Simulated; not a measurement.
# What HF and r²SCAN cost for BSi2H4F

BSi2H4F (SMILES B[Si][SiH2]F) has 8 atoms, and is taken here as neutral and with spin multiplicity 1. A run at the r²SCAN-D4/def2-SVP level (84 basis functions) needed 1.1 s, on 2 threads of an Arm Neoverse V2. Every run below took under ten seconds.

Neighbour distances include: Si–Si 2.27 Å, Si–F 1.63 Å, B–Si 1.85 Å, Si–H 1.47 Å. Single points, run with an electronic-structure code. Hardware for each run: 2 threads of an Arm Neoverse V2.
- r²SCAN-D4 (def2-SVP, 84 functions; no search from other starts): 1.1 s; energy −705.61334 hartree
- HF (STO-3G, 32 functions): 0.10 s; energy −695.80739 hartree

No ratio is drawn from the two times, since the runs differ in settings.

The r²SCAN-D4/def2-SVP run was launched with `dft run input.yaml --threads 2 --pin off --max-ram 4350MiB --events-out events.jsonl --progress --plain --runs-dir runs`.

Each time is the wall time of a single run on a shared host, where other jobs can slow it. The program was a development build of December 2026, and later builds may differ in speed. Unless noted, its times include a search for a lower state from other starts. Results belong to these settings; their convergence is not shown here.
